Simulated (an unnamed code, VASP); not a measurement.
# SrPdSn3 at 4 levels of theory: results, times and hardware

The system is a crystal of composition SrPdSn3.

Starting cell: 5 atoms, space group I4mm, edges of 6.662 Å, angles of 137.1°, 137.1° and 62.3°, 27.09 Å³ per atom. Relaxations of cell and atoms, computed with the unnamed code. Settings: a 10×10×10 k mesh; no spin polarisation. Hardware for each run: 2 threads of an AMD EPYC 7R43 (Zen 3).

| Method | Basis | Relaxed volume (Å³/atom) | Gap (eV) | Wall time |
| --- | --- | --- | --- | --- |
| PBE-D3(BJ) | PAW, 420 eV | 26.00 | none | 5.1 min |
| PBEsol | PAW, 420 eV | 25.73 | none | 3.9 min |
| r²SCAN | PAW, 500 eV | 26.35 | none | 5.4 min |

No ratio to PBE-D3(BJ) is drawn for r²SCAN, since the runs differ in settings.

Another cell: 5 atoms, space group I4mm, edges of 6.533 Å, angles of 137.2°, 137.2° and 62.2°, 25.48 Å³ per atom. Single point with forces, stress and populations, run with VASP 6.6.1. Settings: plane waves to 400 eV with PAW (Pd, Sn_d, Sr_sv); a 3×3×3 k mesh; spin-polarised; HSE06 with 4 MPI ranks on an AMD EPYC 7R13 (Zen 3). Result: no gap, pressure 2.2 GPa, largest force 0.433 eV/Å.

HSE06 includes a first step with PBE.

Each step of the HSE06 run was launched with `mpirun -np 4 vasp_std > vasp.out`.

Each time is the wall time of a single run on a host shared with other jobs, which makes it rough. The unnamed code was a development build of December 2026, and later builds may differ in speed. The 3×3×3 mesh is coarse, and a denser one would cost more. Results belong to these settings; their convergence is not shown here.
